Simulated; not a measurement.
# Timings for WMoSe4: PBE, r²SCAN and more

The system is a periodic cell of composition WMoSe4. A relaxation of cell and atoms at the r²SCAN level (6 atoms, 10×10×2 k mesh) needed 14 min, on 1 thread of an Arm Neoverse V1.

Starting cell: 6 atoms, edges of 3.319, 3.319 and 22.767 Å, angles of 90°, 90° and 60°, 36.21 Å³ per atom. Relaxations of cell and atoms, run with an electronic-structure code. Further output: fields on a grid. Settings: no spin polarisation.

| Method | Basis | k mesh | Relaxed volume (Å³/atom) | Gap (eV) | Wall time | Hardware |
| --- | --- | --- | --- | --- | --- | --- |
| PBE | PAW, 420 eV | 10×10×2 | 37.39 | 1.46 | 13 min | 1 thread, Arm Neoverse V1 |
| PBEsol | PAW, 420 eV | 9×9×2 | 34.68 | 1.38 | 2.0 min | 2 threads, AMD EPYC 7R13 (Zen 3) |
| r²SCAN | PAW, 500 eV | 10×10×2 | 36.15 | 1.44 | 14 min | 1 thread, Arm Neoverse V1 |

No ratio to PBE is drawn for r²SCAN, since the runs differ in settings.

The r²SCAN run was launched with `dft run input.yaml --threads 1 --pin off --max-ram 2560MiB --backend cpu --events-out ev --progress --plain --runs-dir out`.

Each time is the wall time of a single run on a shared host, where other jobs can slow it. The times of the program are those of a development build of December 2026. Gaps are read on the k mesh, which can miss the band edges. The results hold for the settings shown, and need not be converged.
